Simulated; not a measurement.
# How long does B2PLYP take for SnBr2F2?

SnBr2F2 has 5 atoms, and is taken here with a charge of −1 and with spin multiplicity 2. A run at the B2PLYP/def2-SVP level (118 basis functions) finished in 4.9 s, on 4 threads of an Arm Neoverse V1. Every run below took under a minute.

Neighbour distances: Sn–Br 2.44 Å, Sn–F 1.92 Å. Single point, computed with an electronic-structure code. Settings: def2-TZVPD (250 functions); unrestricted; no search from other starts; core potential. PBE0 took 21 s on 2 threads of an Intel Xeon Platinum 8259CL (Cascade Lake). Result: energy −5561.84269 hartree.

Another geometry was used too. Neighbour distances: Sn–Br 2.42 Å, Sn–F 1.89 Å. Single point, run with an electronic-structure code. Settings: def2-SVP (118 functions); unrestricted; core potential. B2PLYP (24 frozen orbitals) took 4.9 s on 4 threads of an Arm Neoverse V1. Result: energy −5560.47293 hartree.

The B2PLYP/def2-SVP run was launched with `dft run in.yaml --threads 4 --pin off --events-out ev --progress --plain --max-ram 10444MiB`.

Times are wall-clock times, each measured once on a host shared with other jobs, which makes it rough. The program was a development build of December 2026, and later builds may differ in speed. Unless noted, its times include a search for a lower state from other starts. The results hold for the settings shown, and need not be converged.
